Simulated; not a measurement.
# What PBE and HSE06 cost for B2AsP

The system is a crystal of composition B2AsP. A run at the HSE06 level (8 atoms, 6×6×4 k mesh) finished in 3.2 min, on 4 threads of an Intel Xeon Platinum 8375C (Ice Lake). Every run below took under five minutes.

Cell: 8 atoms, space group Cm, edges of 5.702, 5.702 and 5.708 Å, angles of 99.6°, 99.6° and 33.6°, 12.64 Å³ per atom. Single points with forces, stress and bands on a path, computed with an electronic-structure code. Settings: no spin polarisation. Hardware for each run: 4 threads of an Intel Xeon Platinum 8375C (Ice Lake).
- PBE (plane waves to 420 eV with PAW; 8×8×4 mesh): 7.5 s; gap 1.15 eV, pressure 1.8 GPa, largest force 0.075 eV/Å
- r²SCAN (plane waves to 500 eV with PAW; 8×8×4 mesh; also fields on a grid): 11 s; gap 1.33 eV, pressure 0.0 GPa, largest force 0.002 eV/Å
- HSE06 (plane waves to 420 eV with PAW; 6×6×4 mesh; also fields on a grid): 3.2 min; gap 1.88 eV, pressure −1.3 GPa, largest force 0.017 eV/Å
- PBE0 (plane waves to 420 eV with PAW; 6×6×4 mesh): 3.2 min; gap 2.56 eV, pressure −1.4 GPa, largest force 0.018 eV/Å

No ratio to PBE is drawn for r²SCAN, HSE06 or PBE0, since the runs differ in settings.

Starting cell: 8 atoms, space group Cm, edges of 5.724, 5.724 and 5.731 Å, angles of 99.6°, 99.6° and 33.6°, 12.78 Å³ per atom. Relaxation of cell and atoms, run with an electronic-structure code. Further output: fields on a grid. Settings: plane waves to 500 eV with PAW; an 8×8×4 k mesh; no spin polarisation. r²SCAN took 39 s on 4 threads of an Intel Xeon Platinum 8375C (Ice Lake). Result: relaxed volume 12.64 Å³/atom, gap 1.33 eV.

The HSE06 run was launched with `dft run input.yaml --threads 4 --pin off --max-ram 6451MiB --backend cpu --events-out ev --progress --plain --runs-dir out`.

Times are wall-clock times, each measured once on a host shared with other jobs, which makes it rough. The times of the program are those of a development build of December 2026. Gaps are read on the k mesh, which can miss the band edges. The results hold for the settings shown, and need not be converged.
